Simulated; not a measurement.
# Timings for C6H8O2: r²SCAN, CCSD(T) and more

C6H8O2 (SMILES COC1=C(O)C2CC12) has 16 atoms, and is taken here as neutral and with spin multiplicity 1. A run at the CCSD(T)/def2-SVP level (152 basis functions) finished in 1.8 min, on 2 threads of an Arm Neoverse V1.

Neighbour distances: C–O 1.35 to 1.41 Å, C–C 1.36 to 1.52 Å, O–H 0.97 Å, C–H 1.09 to 1.11 Å. Single points, computed with an electronic-structure code. Hardware for each run: 2 threads of an Arm Neoverse V1.

| Method | Basis | Energy (hartree) | Correlation energy (hartree) | Wall time | Notes |
| --- | --- | --- | --- | --- | --- |
| MP2 | def2-TZVPP (360 functions) | −383.05876 | −1.45465 | 26 s | 8 frozen orbitals |
| CCSD(T) | def2-SVP (152 functions) | −382.44167 | −1.27515 | 1.8 min | 8 frozen orbitals |

No ratio is drawn from the two times, since the runs differ in settings.

Another geometry was used too. Neighbour distances: C–O 1.36 to 1.41 Å, C–C 1.34 to 1.53 Å, O–H 0.96 Å, C–H 1.08 to 1.10 Å. Single point, computed with an electronic-structure code. Settings: def2-SVP (152 functions); no search from other starts. r²SCAN-D4 took 4.5 s on 2 threads of an Arm Neoverse V1. Result: energy −383.27377 hartree, HOMO–LUMO gap 4.48 eV.

The CCSD(T)/def2-SVP run was launched with `dft run input.yaml --threads 2 --pin off --max-ram 5220MiB --events-out events.jsonl --progress --plain --runs-dir runs`.

Each time is the wall time of a single run on a host shared with other jobs, which makes it rough. The times of the program are those of a development build of December 2026. Unless noted, its times include a search for a lower state from other starts. Results belong to these settings; their convergence is not shown here.
